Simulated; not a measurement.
# What HF and r²SCAN cost for C6H9Ga

C6H9Ga (SMILES C=CC#[C][GaH][CH2]C) has 16 atoms, and is taken here as neutral and with spin multiplicity 1. A run at the r²SCAN-D4/def2-SVP level (161 basis functions) needed 2.3 s, on 4 threads of an Arm Neoverse V1. Every run below took under ten seconds.

Neighbour distances: Ga–C 1.96 to 2.05 Å, C–C 1.22 to 1.53 Å, Ga–H 1.59 Å, C–H 1.08 to 1.10 Å. Single points, run with an electronic-structure code. Hardware for each run: 4 threads of an Arm Neoverse V1.
- r²SCAN-D4 (def2-SVP, 161 functions; no search from other starts): 2.3 s; energy −2158.24497 hartree
- HF (STO-3G, 57 functions): 0.62 s; energy −2130.43250 hartree

No cost ratio is given, since the runs differ in settings.

The r²SCAN-D4/def2-SVP run was launched with `dft run input.yaml --threads 4 --pin off --max-ram 7830MiB --events-out events.jsonl --progress --plain --runs-dir runs`.

Each time is the wall time of a single run on a host shared with other jobs, which makes it rough. The times of the program are those of a development build of December 2026. Unless noted, its times include a search for a lower state from other starts. The results hold for the settings shown, and need not be converged.
